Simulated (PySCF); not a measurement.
# How long does PBE0 take for C5H7NSe?

C5H7NSe (SMILES CCc1cc[se]n1) has 14 atoms, and is taken here as neutral and with spin multiplicity 1. A TDDFT calculation at the PBE0/def2-SVPD level (217 basis functions) finished in 36 s in PySCF, on 1 thread of an Arm Neoverse V1.

Neighbour distances include: N–Se 1.78 Å, C–Se 1.85 Å, C–N 1.31 Å, C–C 1.36 to 1.53 Å. TDDFT calculations with polarisability, computed with PySCF 2.14.0 (with in-house routines). Settings: density fitting. Hardware for each run: 1 thread of an Arm Neoverse V1.

| Method | Basis | Lowest singlet excitation (eV) | HOMO–LUMO gap (eV) | Wall time | Notes |
| --- | --- | --- | --- | --- | --- |
| BP86 | STO-3G (55 functions) | 4.99 | 4.52 | 8.3 s | 1 singlet |
| PBE0 | def2-SVPD (217 functions) | 5.12 | 6.00 | 36 s | 6 singlets and 2 triplets |

No cost ratio is given, since the runs differ in settings.

Each time is the wall time of a single run on a host shared with other jobs, which makes it rough. The results hold for the settings shown, and need not be converged.
